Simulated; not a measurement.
# The cost of calculations on BeH2

The system is a crystal of composition BeH2. A run at the r²SCAN level (18 atoms, 4×4×6 k mesh) finished in 52 s, on 1 thread of an Intel Xeon 6975P-C (Granite Rapids). Every run below took under a minute.

Cell: 18 atoms, space group C2/m, edges of 5.800, 5.800 and 4.997 Å, angles of 91.8°, 91.8° and 100.2°, 9.18 Å³ per atom. Single points with forces, stress, bands on a path, DOS, populations and fields on a grid, run with an electronic-structure code. Settings: a 4×4×6 k mesh; no spin polarisation. Each one ran with 1 thread of an Intel Xeon 6975P-C (Granite Rapids).

| Method | Basis | Gap (eV) | Pressure (GPa) | Largest force (eV/Å) | Wall time |
| --- | --- | --- | --- | --- | --- |
| PBE | PAW, 420 eV | 5.29 | 0.0 | 0.003 | 29 s |
| r²SCAN | PAW, 500 eV | 5.77 | −0.7 | 0.074 | 52 s |

No cost ratio is given, since the runs differ in settings.

The r²SCAN run was launched with `dft run input.yaml --threads 1 --pin off --max-ram 2560MiB --backend cpu --events-out ev --progress --plain --runs-dir out`.

Times are wall-clock times, each measured once on a shared host, where other jobs can slow it. The program was a development build of December 2026, and later builds may differ in speed. Gaps are read on the k mesh, which can miss the band edges. The results hold for the settings shown, and need not be converged.
